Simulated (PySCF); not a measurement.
What PBE and B3LYP cost for C6H9ClN2O2

C6H9ClN2O2 (SMILES CNC(=O)C(=CCl)NC(C)=O) has 20 atoms, and is taken here as neutral and with spin multiplicity 1. An NMR calculation at the B3LYP/pcSseg-1 level (239 basis functions) took 68 s in PySCF, on 1 thread of an AMD EPYC 9R14 (Zen 4). Every run below took under five minutes.

Neighbour distances include: C–Cl 1.72 Å, C–O 1.22 Å, C–N 1.33 to 1.44 Å, C–C 1.34 to 1.52 Å. NMR calculations, run with PySCF 2.14.0 (with in-house routines). Settings: pcSseg-1 (239 functions); density fitting. Each run used 1 thread of an AMD EPYC 9R14 (Zen 4).

Method  Mean C shielding (ppm)  Mean H shielding (ppm)  HOMO–LUMO gap (eV)  Wall time
PBE     77.2                    27.08                   3.67                1.7 min
B3LYP   73.0                    27.26                   5.31                68 s
PBE0    78.9                    27.14                   5.72                78 s

No ratio to PBE is drawn for B3LYP or PBE0, because of possibly different loads on the hosts. A busy host probably lengthened the runs of PBE, B3LYP and PBE0.

Times are wall-clock times, each measured once on a host shared with other jobs, which makes it rough. Results belong to these settings; their convergence is not shown here.
